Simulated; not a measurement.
# The cost of calculations on C4H12Mg2O2

C4H12Mg2O2 has 20 atoms, and is taken here as neutral and with spin multiplicity 1. A run at the RPA@PBE/def2-TZVP level (322 basis functions) needed 12 s, on 4 threads of an AMD EPYC 7B13 (Zen 3), building on an earlier run. Every run below took under a minute.

Neighbour distances include: Mg–Mg 2.92 Å, Mg–O 1.96 Å, Mg–C 2.10 Å, C–O 1.40 Å. Single points, computed with an electronic-structure code. Settings: def2-TZVP (322 functions); no search from other starts; started from an earlier run. Hardware for each run: 4 threads of an AMD EPYC 7B13 (Zen 3).

| Method | Energy (hartree) | Correlation energy (hartree) | HOMO–LUMO gap (eV) | Dipole (D) | Wall time | Notes |
| --- | --- | --- | --- | --- | --- | --- |
| PBE-D4 | −709.87566 | – | 4.12 | 0.16 | 4.1 s | also forces |
| revPBE-D4 | −710.34949 | – | 4.14 | – | 3.4 s |  |
| r²SCAN-D4 | −710.28535 | – | 4.72 | – | 6.5 s |  |
| PBE0-D4 | −709.94236 | – | 6.00 | – | 7.5 s |  |
| ωB97M-V | −710.33919 | – | 9.37 | – | 15 s |  |
| PBE-QIDH | −709.81558 | – | – | – | 11 s | 8 frozen orbitals |
| MP2 | −709.23067 | −1.57658 | – | – | 7.0 s | 8 frozen orbitals |
| RPA@PBE | −710.10285 | −2.52547 | – | – | 12 s | 8 frozen orbitals |

No ratio to PBE-D4 is drawn for the higher levels, since the runs differ in settings.

The RPA@PBE run was launched with `dft run in.yaml --threads 4 --pin off --events-out ev --progress --plain --max-ram 4787MiB`.

Times are wall-clock times, each measured once on a shared host, where other jobs can slow it. The program was a development build of December 2026, and later builds may differ in speed. Results belong to these settings; their convergence is not shown here.
